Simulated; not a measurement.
# How long does CCSD(T) take for C2H2SSi?

C2H2SSi has 6 atoms, and is taken here as neutral and with spin multiplicity 1. A run at the CCSD(T)/def2-TZVPP level (174 basis functions) took 11 s, on 2 threads of an Arm Neoverse V2.

Neighbour distances: Si–S 1.93 Å, Si–C 1.77 Å, C–C 1.37 Å, C–H 1.08 Å. Single points, computed with an electronic-structure code. Settings: def2-TZVPP (174 functions). Each run used 2 threads of an Arm Neoverse V2.
- PBE-D4: 1.6 s; energy −764.68791 hartree
- r²SCAN-D4: 3.6 s; energy −765.00266 hartree
- B3LYP-D4: 2.4 s; energy −765.14483 hartree
- PBE0-D4: 2.3 s; energy −764.74958 hartree, HOMO–LUMO gap 5.77 eV
- ωB97M-V: 7.5 s; energy −765.03247 hartree
- CCSD(T) (12 frozen orbitals): 11 s; energy −764.00531 hartree, correlation energy −0.63778 hartree

At the same numerical settings on the same kind of machine, r²SCAN-D4 took about 2.3 times as long as PBE-D4, ωB97M-V about 4.8 times and CCSD(T) about 6.8 times.

The CCSD(T) run was launched with `dft run in.yaml --threads 2 --pin off --events-out ev --progress --plain --max-ram 4352MiB`.

Times are wall-clock times, each measured once on a host shared with other jobs, which makes it rough. The times of the program are those of a development build of December 2026. Unless noted, its times include a search for a lower state from other starts. The results hold for the settings shown, and need not be converged.
